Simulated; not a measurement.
How long does MP2 take for ZrSiO4?

ZrSiO4 has 6 atoms, and is taken here as neutral and with spin multiplicity 5, which need not be its ground state. A run at the MP2/def2-TZVP level (201 basis functions) took 11 s, on 4 threads of an Arm Neoverse V2, building on an earlier run. Every run below took under a minute.

Neighbour distances: Zr–Si 2.70 Å, Zr–O 1.98 to 2.02 Å, Si–O 1.69 to 1.74 Å. Single points, run with an electronic-structure code. Settings: unrestricted; no search from other starts. Each one ran with 4 threads of an Arm Neoverse V2.

Method      Basis                      Energy (hartree)  Correlation energy (hartree)  Wall time  Notes
PBE-D4      def2-TZVP (201 functions)  −637.18670        –                             11 s       core potential; started from an earlier run
r²SCAN-D4   def2-TZVP (201 functions)  −637.48502        –                             37 s       core potential; started from an earlier run
HF          STO-3G (56 functions)      −4084.35081       –                             1.4 s
HSE06-D4    def2-TZVP (201 functions)  −637.14503        –                             18 s       core potential; started from an earlier run
PBE0-D4     def2-TZVP (201 functions)  −637.16520        –                             19 s       core potential; started from an earlier run
r²SCANh-D4  def2-TZVP (201 functions)  −637.44477        –                             42 s       core potential; started from an earlier run
MP2         def2-TZVP (201 functions)  −636.37535        −1.20664                      11 s       9 frozen orbitals; core potential; started from an earlier run

No ratio to PBE-D4/def2-TZVP is drawn for the higher levels, because of a start from an earlier run.

The MP2/def2-TZVP run was launched with:
    dft run in.yaml --threads 4 --pin off --events-out ev --progress --plain --max-ram 4787MiB

Times are wall-clock times, each measured once on a shared host, where other jobs can slow it. The program was a development build of December 2026, and later builds may differ in speed. Results belong to these settings; their convergence is not shown here.
